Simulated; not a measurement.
# How long does CCSD(T) take for C2H6ClFO2Zr?

C2H6ClFO2Zr (SMILES CC[O][Zr]([OH])([F])[Cl]) has 13 atoms, and is taken here as neutral and with spin multiplicity 1. A run at the CCSD(T)/def2-TZVPP level (337 basis functions) took 16 s, on one NVIDIA H100 GPU and 2 threads of an AMD EPYC 7R13 (Zen 3).

Neighbour distances include: Zr–Cl 2.37 Å, Zr–F 1.91 Å, Zr–O 1.89 to 1.91 Å, C–O 1.40 Å. Single points, computed with an electronic-structure code. Settings: core potential. Each one ran with one NVIDIA H100 GPU and 2 threads of an AMD EPYC 7R13 (Zen 3).

| Method | Basis | Energy (hartree) | Correlation energy (hartree) | HOMO–LUMO gap (eV) | Dipole (D) | Wall time | Notes |
| --- | --- | --- | --- | --- | --- | --- | --- |
| BLYP-D4 | def2-TZVPP (337 functions) | −837.76067 | – | 5.72 | – | 2.1 s |  |
| revPBE-D4 | def2-TZVPP (337 functions) | −837.71090 | – | 5.75 | – | 2.0 s |  |
| B97M-V | def2-TZVPP (337 functions) | −837.65268 | – | 6.35 | – | 3.7 s |  |
| r²SCAN-D4 | def2-TZVPP (337 functions) | −837.67705 | – | 6.24 | 3.94 | 3.0 s | also forces |
| HSE06-D4 | def2-TZVPP (337 functions) | −837.30357 | – | 7.27 | – | 3.7 s |  |
| LC-ωPBE | def2-TZVPP (337 functions) | −837.53984 | – | 12.67 | – | 2.8 s |  |
| PBE0-D4 | def2-TZVPP (337 functions) | −837.32859 | – | 8.06 | – | 2.6 s |  |
| B2PLYP | def2-TZVPP (337 functions) | −837.40674 | – | – | – | 4.0 s | 10 frozen orbitals |
| MP2 | def2-QZVPP (616 functions) | −836.70135 | −1.76991 | – | – | 5.5 s | 10 frozen orbitals |
| RPA@PBE | def2-TZVPP (337 functions) | −837.29440 | −2.50153 | – | – | 3.7 s | 10 frozen orbitals |
| CCSD(T) | def2-TZVPP (337 functions) | −836.60910 | −1.71038 | – | – | 16 s | 10 frozen orbitals |

No ratio to BLYP-D4/def2-TZVPP is drawn for the higher levels, because of different settings or a GPU on a shared host.

The CCSD(T)/def2-TZVPP run was launched with `dft run in.yaml --threads 2 --pin off --events-out ev --progress --plain --max-ram 31744MiB --backend cuda --devices 0, --max-vram 18GiB`.

Each time is the wall time of a single run on a host shared with other jobs, which makes it rough. Other jobs may have used the GPU too. The times of the program are those of a development build of December 2026. Unless noted, its times include a search for a lower state from other starts. The results hold for the settings shown, and need not be converged.
